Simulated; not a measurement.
The cost of calculations on AlNH4Cl2

AlNH4Cl2 has 8 atoms, and is taken here as neutral and with spin multiplicity 1. A run at the CCSD(T)/def2-TZVPP level (213 basis functions) finished in 42 s, on 4 threads of an Arm Neoverse V2. Every run below took under a minute.

Neighbour distances: Al–Cl 2.13 Å, Al–N 2.03 Å, Al–H 1.58 Å, N–H 1.02 Å. The geometry need not be a minimum. Single points, computed with an electronic-structure code. Each one ran with 4 threads of an Arm Neoverse V2.

Method     Basis                       Energy (hartree)  Correlation energy (hartree)  HOMO–LUMO gap (eV)  Wall time  Notes
LDA        def2-TZVPP (213 functions)  −1215.72792       –                             –                   0.85 s
PBE-D4     def2-TZVPP (213 functions)  −1219.65235       –                             –                   1.4 s
B97M-V     def2-TZVPP (213 functions)  −1219.93665       –                             –                   6.5 s
r²SCAN-D4  def2-TZVPP (213 functions)  −1220.12230       –                             –                   3.2 s
HF         STO-3G (36 functions)       −1204.47251       –                             –                   0.10 s
B3LYP-D4   def2-TZVPP (213 functions)  −1220.30411       –                             –                   1.9 s
PBE0-D4    def2-TZVPP (213 functions)  −1219.75957       –                             7.87                2.2 s
ωB97M-V    def2-TZVPP (213 functions)  −1220.14904       –                             –                   6.5 s
B2PLYP     def2-TZVPP (213 functions)  −1219.81690       –                             –                   3.3 s      16 frozen orbitals
MP2        def2-QZVPP (387 functions)  −1218.74071       −0.75228                      –                   9.5 s      16 frozen orbitals
RPA@PBE    def2-TZVPP (213 functions)  −1219.05445       −1.14676                      –                   3.0 s      16 frozen orbitals
CCSD(T)    def2-TZVPP (213 functions)  −1218.72050       −0.76765                      –                   42 s       16 frozen orbitals

With matching settings and hardware, B2PLYP/def2-TZVPP took about 2.5 times as long as PBE-D4/def2-TZVPP, RPA@PBE/def2-TZVPP about 2.2 times and CCSD(T)/def2-TZVPP about 31 times. No ratio to PBE-D4/def2-TZVPP is drawn for MP2/def2-QZVPP, since the runs differ in settings.

The CCSD(T)/def2-TZVPP run was launched with:
    dft run in.yaml --threads 4 --pin off --events-out ev --progress --plain --max-ram 9574MiB

Times are wall-clock times, each measured once on a shared host, where other jobs can slow it. The program was a development build of December 2026, and later builds may differ in speed. Unless noted, its times include a search for a lower state from other starts. The results hold for the settings shown, and need not be converged.
